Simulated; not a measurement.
# What PBE and CCSD(T) cost for CH5NSi

CH5NSi has 8 atoms, and is taken here as neutral and with spin multiplicity 1. A run at the CCSD(T)/def2-TZVPP level (174 basis functions) finished in 38 s, on 2 threads of an Arm Neoverse N1. Every run below took under a minute.

Neighbour distances include: Si–N 1.59 Å, Si–C 1.85 Å, Si–H 1.49 Å, N–H 1.01 Å. Single points, computed with an electronic-structure code. Hardware for each run: 2 threads of an Arm Neoverse N1.

| Method | Basis | Energy (hartree) | Correlation energy (hartree) | HOMO–LUMO gap (eV) | Wall time | Notes |
| --- | --- | --- | --- | --- | --- | --- |
| BLYP-D4 | def2-TZVPP (174 functions) | −385.35835 | – | – | 2.5 s |  |
| PBE-D4 | def2-TZVPP (174 functions) | −385.11719 | – | – | 2.5 s |  |
| B97M-V | def2-TZVPP (174 functions) | −385.30445 | – | – | 11 s |  |
| r²SCAN-D4 | def2-TZVPP (174 functions) | −385.30408 | – | – | 5.5 s |  |
| B3LYP-D4 | def2-TZVPP (174 functions) | −385.42178 | – | – | 3.2 s |  |
| PBE0-D4 | def2-TZVPP (174 functions) | −385.15014 | – | 6.26 | 3.3 s |  |
| ωB97M-V | def2-TZVPP (174 functions) | −385.31665 | – | – | 11 s |  |
| PBE-QIDH | def2-TZVPP (174 functions) | −385.04664 | – | – | 6.0 s | 7 frozen orbitals |
| MP2 | def2-QZVPP (334 functions) | −384.74046 | −0.54453 | – | 20 s | 7 frozen orbitals |
| RPA@PBE | def2-TZVPP (174 functions) | −385.00516 | −0.86017 | – | 7.5 s | 7 frozen orbitals |
| CCSD(T) | def2-TZVPP (174 functions) | −384.74327 | −0.56149 | – | 38 s | 7 frozen orbitals |

With matching settings and hardware, PBE-QIDH/def2-TZVPP took about 2.4 times as long as PBE-D4/def2-TZVPP, RPA@PBE/def2-TZVPP about 3.0 times and CCSD(T)/def2-TZVPP about 15 times. No ratio to PBE-D4/def2-TZVPP is drawn for MP2/def2-QZVPP, since the runs differ in settings.

The CCSD(T)/def2-TZVPP run was launched with `dft run in.yaml --threads 2 --pin off --events-out ev --progress --plain --max-ram 4352MiB`.

Each time is the wall time of a single run on a host shared with other jobs, which makes it rough. The program was a development build of December 2026, and later builds may differ in speed. Unless noted, its times include a search for a lower state from other starts. The results hold for the settings shown, and need not be converged.
